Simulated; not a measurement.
# How long does PBE0 take for C7H18N4STi?

C7H18N4STi has 31 atoms, and is taken here as neutral and with spin multiplicity 3, which need not be its ground state. A run at the PBE0-D4/def2-TZVP level (531 basis functions) took 7.5 s, on one NVIDIA H100 GPU and 2 threads of an AMD EPYC 7R13 (Zen 3).

Neighbour distances include: Ti–N 1.89 to 1.98 Å, Ti–C 2.82 Å, C–S 1.60 Å, C–N 1.21 to 1.45 Å. Single points, computed with an electronic-structure code. Settings: def2-TZVP (531 functions); unrestricted; no search from other starts; density fitting. Hardware for each run: one NVIDIA H100 GPU and 2 threads of an AMD EPYC 7R13 (Zen 3).

| Method | Energy (hartree) | Wall time | Notes |
| --- | --- | --- | --- |
| PBE-D4 | −1743.47098 | 6.0 s | started from an earlier run |
| r²SCAN-D4 | −1744.12527 | 8.5 s | started from an earlier run |
| PBE0-D4 | −1743.53316 | 7.5 s |  |

No ratio to PBE-D4 is drawn for r²SCAN-D4 or PBE0-D4, because of different settings or a start from an earlier run.

The PBE0-D4 run was launched with `dft run in.yaml --threads 2 --pin off --events-out ev --progress --plain --max-ram 31744MiB --backend cuda --devices 0, --max-vram 18GiB`.

Times are wall-clock times, each measured once on a shared host, where other jobs can slow it. Other jobs may have used the GPU too. The program was a development build of December 2026, and later builds may differ in speed. The results hold for the settings shown, and need not be converged.
